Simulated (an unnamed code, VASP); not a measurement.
# K3ScF6: results and run times by method

The system is a crystal of composition K3ScF6. A relaxation of cell and atoms at the r²SCAN+rVV10 level (10 atoms, 6×6×6 k mesh) took 46 s in the unnamed code, on 4 threads of an Arm Neoverse V2.

Starting cell: 10 atoms, space group I4/mmm, edges of 6.473 Å, angles of 118.4°, 118.4° and 92.8°, 19.62 Å³ per atom. Relaxation of cell and atoms, computed with the unnamed code. Settings: plane waves to 500 eV with PAW; a 6×6×6 k mesh; no spin polarisation. r²SCAN+rVV10 took 46 s on 4 threads of an Arm Neoverse V2. Result: relaxed volume 19.08 Å³/atom, gap 6.12 eV.

The cell is the same as at the start above. Single point with forces and stress, run with VASP 6.6.1. Settings: plane waves to 600 eV with PAW (F, K_sv, Sc_sv); a 6×6×6 k mesh; no spin polarisation; PBEsol. Result: gap 5.57 eV, pressure 0.2 GPa, largest force 0.078 eV/Å.

The r²SCAN+rVV10 run was launched with `dft run input.yaml --threads 4 --pin off --max-ram 4608MiB --backend cpu --events-out ev --progress --plain --runs-dir out`.

Times are wall-clock times, each measured once on a host shared with other jobs, which makes it rough. The times of the unnamed code are those of a development build of December 2026. Gaps are read on the k mesh, which can miss the band edges. The results hold for the settings shown, and need not be converged.
